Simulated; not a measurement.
The cost of calculations on NO2

NO2 has 3 atoms, and is taken here as neutral and with spin multiplicity 6, which need not be its ground state. A run at the CCSD(T)/cc-pVDZ level (42 basis functions) finished in 1.6 s, on 1 thread of an Intel Xeon at 2.6 GHz. Every run below took under ten seconds.

Neighbour distances: N–O 1.28 Å. Single points, run with an electronic-structure code. Each run used 1 thread of an Intel Xeon at 2.6 GHz.

Method   Basis                    Energy (hartree)  Correlation energy (hartree)  Wall time  Notes
BLYP     cc-pVDZ (42 functions)   −204.53678        –                             2.0 s      unrestricted
PBE      cc-pVDZ (42 functions)   −204.35143        –                             1.7 s      unrestricted
r²SCAN   cc-pVDZ (42 functions)   −204.46673        –                             3.6 s      unrestricted
HF       cc-pVDZ (42 functions)   −203.58509        –                             1.4 s      unrestricted
B3LYP    cc-pVDZ (42 functions)   −204.54610        –                             1.1 s      unrestricted
PBE0     cc-pVDZ (42 functions)   −204.33461        –                             1.7 s      unrestricted
ωB97M-V  cc-pVDZ (42 functions)   −204.47777        –                             6.0 s      unrestricted
B2PLYP   cc-pVDZ (42 functions)   −204.37310        –                             7.0 s      3 frozen orbitals; unrestricted
MP2      def2-SVP (42 functions)  −203.78636        −0.42484                      3.5 s      3 frozen orbitals; restricted open-shell
RPA@PBE  cc-pVDZ (42 functions)   −204.24928        −0.72548                      2.7 s      3 frozen orbitals; unrestricted
CCSD(T)  cc-pVDZ (42 functions)   −204.05447        −0.47684                      1.6 s      3 frozen orbitals; unrestricted; no search from other starts

No ratio to PBE/cc-pVDZ is drawn for the higher levels, because of different settings or searches for a lower state.

The CCSD(T)/cc-pVDZ run was launched with:
    dft run in.yaml --threads 1 --pin off --events-out ev --progress --plain --max-ram 2393MiB

Times are wall-clock times, each measured once on a host shared with other jobs, which makes it rough. The program was a development build of December 2026, and later builds may differ in speed. Unless noted, its times include a search for a lower state from other starts. The results hold for the settings shown, and need not be converged.
